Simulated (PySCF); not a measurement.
# CH8GeNaOSi at 2 levels of theory: results, times and hardware

CH8GeNaOSi has 13 atoms, and is taken here with a charge of +1 and with spin multiplicity 1. An NMR calculation at the PBE0/pcSseg-1 level (155 basis functions) took 29 s in PySCF, on 1 thread of an Arm Neoverse N1.

Neighbour distances include: Ge–Si 2.39 Å, Na–Ge 3.46 Å, Ge–O 1.85 Å, Na–O 2.16 Å. NMR calculation, computed with PySCF 2.14.0 (with in-house routines). Settings: pcSseg-1 (155 functions); density fitting. PBE0 took 29 s on 1 thread of an Arm Neoverse N1. Result: mean C shielding 125.1 ppm, mean H shielding 26.94 ppm, HOMO–LUMO gap 6.29 eV.

The geometry is the same as above. Single point, run with PySCF 2.14.0 (with in-house routines). Settings: def2-TZVP (227 functions); density fitting. M06-2X took 48 s on 1 thread of an Arm Neoverse N1. Result: energy −2646.71851 hartree, HOMO–LUMO gap 7.45 eV.

Each time is the wall time of a single run on a shared host, where other jobs can slow it. Results belong to these settings; their convergence is not shown here.
